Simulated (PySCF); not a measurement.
# How long does PBE0 take for C2H9FGa2O2?

C2H9FGa2O2 (SMILES C[O+]1[GaH2-][O+](CF)[GaH2-]1) has 16 atoms, and is taken here as neutral and with spin multiplicity 1. An NMR calculation at the PBE0/pcSseg-1 level (212 basis functions) took 61 s in PySCF, on 1 thread of an Arm Neoverse N1. Every run below took under five minutes.

Neighbour distances include: Ga–O 1.94 to 1.98 Å, C–F 1.37 Å, C–O 1.37 to 1.40 Å, Ga–H 1.56 to 1.57 Å. TDDFT calculation with polarisability, run with PySCF 2.14.0 (with in-house routines). Settings: def2-SVPD (257 functions); density fitting; continuum solvent, chloroform. ωB97X-D (6 singlets) took 1.9 min on 1 thread of an Arm Neoverse N1. Result: lowest singlet excitation 6.40 eV, HOMO–LUMO gap 10.83 eV.

The geometry is the same as above. NMR calculation, computed with PySCF 2.14.0 (with in-house routines). Settings: pcSseg-1 (212 functions); density fitting; continuum solvent, tetrahydrofuran. PBE0 took 61 s on 1 thread of an Arm Neoverse N1. Result: mean C shielding 106.4 ppm, mean H shielding 26.74 ppm, HOMO–LUMO gap 7.50 eV.

Times are wall-clock times, each measured once on a host shared with other jobs, which makes it rough. Results belong to these settings; their convergence is not shown here.
